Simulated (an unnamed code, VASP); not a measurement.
The cost of calculations on HfHgBr6

The system is a crystal of composition HfHgBr6. A relaxation of cell and atoms at the r²SCAN+rVV10 level (8 atoms, 4×4×4 k mesh) needed 53 s in the unnamed code, on 4 threads of an Arm Neoverse V1.

Starting cell: 8 atoms, space group R-3m, edges of 6.021 Å, angles of 90.6°, 27.28 Å³ per atom. Relaxation of cell and atoms, computed with the unnamed code. Settings: plane waves to 500 eV with PAW; a 4×4×4 k mesh; no spin polarisation. r²SCAN+rVV10 took 53 s on 4 threads of an Arm Neoverse V1. Result: relaxed volume 27.85 Å³/atom, no gap.

The cell is the same as at the start above. Single point with forces and stress, run with VASP 6.6.1. Settings: plane waves to 500 eV with PAW (Br, Hf_pv, Hg); a 4×4×4 k mesh; no spin polarisation; PBEsol. Result: no gap, pressure 0.0 GPa, largest force 0.039 eV/Å.

The r²SCAN+rVV10 run was launched with:
    dft run input.yaml --threads 4 --pin off --max-ram 4608MiB --backend cpu --events-out ev --progress --plain --runs-dir out

Each time is the wall time of a single run on a host shared with other jobs, which makes it rough. The unnamed code was a development build of December 2026, and later builds may differ in speed. Results belong to these settings; their convergence is not shown here.
